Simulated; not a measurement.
How long does r²SCAN take for Sn4S8?

The system is a slab of composition Sn4S8. A run at the r²SCAN+rVV10 level (12 atoms, 6×6×1 k mesh) needed 14 s, on one NVIDIA H100 GPU and 2 threads of an AMD EPYC 7R13 (Zen 3). Every run below took under a minute.

Cell: 12 atoms, edges of 7.181, 7.181 and 22.810 Å, angles of 90°, 90° and 120°. Single points with forces, computed with an electronic-structure code. Settings: a 6×6×1 k mesh; no spin polarisation. Each one ran with one NVIDIA H100 GPU and 2 threads of an AMD EPYC 7R13 (Zen 3).

Method        Basis                         Gap (eV)  Largest force (eV/Å)  Wall time
PBE           PAW (an earlier set), 420 eV  1.59      0.322                 11 s
r²SCAN+rVV10  PAW (an earlier set), 500 eV  1.91      0.098                 14 s

No cost ratio is given, since the runs differ in settings.

Times are wall-clock times, each measured once on a shared host, where other jobs can slow it. Other jobs may have used the GPU too. The program was a development build of December 2026, and later builds may differ in speed. Gaps lie between the cell's highest filled and lowest empty level on the k mesh. The results hold for the settings shown, and need not be converged.
